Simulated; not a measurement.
# How long does r²SCAN take for CH4BInSi?

CH4BInSi has 8 atoms, and is taken here as neutral and with spin multiplicity 1. A run at the r²SCAN-D4/def2-SVP level (92 basis functions) needed 8.1 s, on 1 thread of an AMD EPYC (Zen 3).

Neighbour distances include: In–C 2.36 Å, Si–C 1.92 Å, B–Si 1.92 Å, B–C 1.48 Å. Single points, computed with an electronic-structure code. Each one ran with 1 thread of an AMD EPYC (Zen 3).
- r²SCAN-D4 (def2-SVP, 92 functions; no search from other starts; core potential): 8.1 s; energy −544.80104 hartree
- HF (STO-3G, 50 functions): 2.4 s; energy −6032.45133 hartree

No ratio is drawn from the two times, since the runs differ in settings.

The r²SCAN-D4/def2-SVP run was launched with `dft run input.yaml --threads 1 --pin off --max-ram 2610MiB --events-out events.jsonl --progress --plain --runs-dir runs`.

Times are wall-clock times, each measured once on a host shared with other jobs, which makes it rough. The program was a development build of December 2026, and later builds may differ in speed. Unless noted, its times include a search for a lower state from other starts. The results hold for the settings shown, and need not be converged.
